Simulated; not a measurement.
# C2H7NSi at 2 levels of theory: results, times and hardware

C2H7NSi has 11 atoms, and is taken here with a charge of +1 and with spin multiplicity 2. A run at the MP2/def2-mTZVPP level (124 basis functions) needed 7.5 s, on 2 threads of an Arm Neoverse V2. Every run below took under a minute.

Neighbour distances include: Si–C 1.89 Å, C–N 1.26 Å, C–C 1.49 Å, Si–H 1.49 Å. Single points with forces, computed with an electronic-structure code. Settings: unrestricted. Each one ran with 2 threads of an Arm Neoverse V2.

| Method | Basis | Energy (hartree) | Correlation energy (hartree) | Wall time | Notes |
| --- | --- | --- | --- | --- | --- |
| ωB97 | x2c-TZVPPall (233 functions) | −424.97513 | – | 39 s |  |
| MP2 | def2-mTZVPP (124 functions) | −423.42421 | −0.52368 | 7.5 s | 8 frozen orbitals |

No cost ratio is given, since the runs differ in settings.

The MP2/def2-mTZVPP run was launched with `dft run in.yaml --threads 2 --pin off --events-out ev --progress --plain --max-ram 4352MiB`.

Times are wall-clock times, each measured once on a host shared with other jobs, which makes it rough. The program was a development build of December 2026, and later builds may differ in speed. Unless noted, its times include a search for a lower state from other starts. The results hold for the settings shown, and need not be converged.
